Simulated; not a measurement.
# How long does CCSD(T) take for ZnGaSiH4F?

ZnGaSiH4F (SMILES F[SiH2][Zn][GaH2]) has 8 atoms, and is taken here as neutral and with spin multiplicity 1. A run at the CCSD(T)/def2-TZVPP level (241 basis functions) took 2.6 min, on 4 threads of an Arm Neoverse V2.

Neighbour distances include: Zn–Ga 2.47 Å, Zn–Si 2.42 Å, Si–F 1.62 Å, Ga–H 1.58 Å. Single points, run with an electronic-structure code. Each run used 4 threads of an Arm Neoverse V2.

| Method | Basis | Energy (hartree) | Correlation energy (hartree) | HOMO–LUMO gap (eV) | Dipole (D) | Wall time | Notes |
| --- | --- | --- | --- | --- | --- | --- | --- |
| BLYP-D4 | def2-TZVPP (241 functions) | −4096.23774 | – | 2.14 | – | 1.9 s |  |
| revPBE-D4 | def2-TZVPP (241 functions) | −4095.74197 | – | 2.27 | – | 1.7 s |  |
| B97M-V | def2-TZVPP (241 functions) | −4095.25007 | – | 2.46 | – | 8.0 s |  |
| r²SCAN-D4 | def2-TZVPP (241 functions) | −4095.98914 | – | 2.62 | 1.27 | 4.1 s | also forces |
| HSE06-D4 | def2-TZVPP (241 functions) | −4095.35106 | – | 3.15 | – | 3.5 s |  |
| PBE0-D4 | def2-TZVPP (241 functions) | −4095.36462 | – | 3.89 | – | 3.0 s |  |
| ωB97X-V | def2-TZVPP (241 functions) | −4095.65591 | – | 7.85 | – | 8.5 s |  |
| PBE-QIDH | def2-TZVPP (241 functions) | −4094.67563 | – | – | – | 6.0 s | 24 frozen orbitals |
| MP2 | def2-QZVPP (436 functions) | −4093.36694 | −1.42204 | – | – | 18 s | 24 frozen orbitals |
| RPA@PBE | def2-TZVPP (241 functions) | −4093.36931 | −1.61751 | – | – | 4.3 s | 24 frozen orbitals |
| CCSD(T) | def2-TZVPP (241 functions) | −4092.96787 | −1.11840 | – | – | 2.6 min | 24 frozen orbitals |

At the same numerical settings on the same kind of machine, PBE-QIDH/def2-TZVPP took about 3.2 times as long as BLYP-D4/def2-TZVPP, RPA@PBE/def2-TZVPP about 2.3 times and CCSD(T)/def2-TZVPP about 83 times. No ratio to BLYP-D4/def2-TZVPP is drawn for r²SCAN-D4/def2-TZVPP or MP2/def2-QZVPP, since the runs differ in settings.

The CCSD(T)/def2-TZVPP run was launched with `dft run in.yaml --threads 4 --pin off --events-out ev --progress --plain --max-ram 10444MiB`.

Times are wall-clock times, each measured once on a host shared with other jobs, which makes it rough. The times of the program are those of a development build of December 2026. Unless noted, its times include a search for a lower state from other starts. The results hold for the settings shown, and need not be converged.
